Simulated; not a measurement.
# Timings for Si2H2O2Cl: HF and r²SCAN

Si2H2O2Cl (SMILES [O][SiH](Cl)O[SiH]) has 7 atoms, and is taken here as neutral and with spin multiplicity 2. A run at the r²SCAN-D4/def2-SVP level (92 basis functions) needed 3.9 s, on 2 threads of an Arm Neoverse V2. Every run below took under ten seconds.

Neighbour distances: Si–Cl 2.03 Å, Si–O 1.51 to 1.95 Å, Si–H 1.44 to 1.46 Å. Single points, computed with an electronic-structure code. Settings: unrestricted. Hardware for each run: 2 threads of an Arm Neoverse V2.
- r²SCAN-D4 (def2-SVP, 92 functions; no search from other starts): 3.9 s; energy −1190.25690 hartree
- HF (STO-3G, 39 functions): 2.1 s; energy −1174.54930 hartree

No cost ratio is given, since the runs differ in settings. ⟨S²⟩ of the unrestricted determinant reaches 0.97, against 0.75 for a pure spin state.

The r²SCAN-D4/def2-SVP run was launched with `dft run input.yaml --threads 2 --pin off --max-ram 4350MiB --events-out events.jsonl --progress --plain --runs-dir runs`.

Each time is the wall time of a single run on a host shared with other jobs, which makes it rough. The program was a development build of December 2026, and later builds may differ in speed. Unless noted, its times include a search for a lower state from other starts. The results hold for the settings shown, and need not be converged.
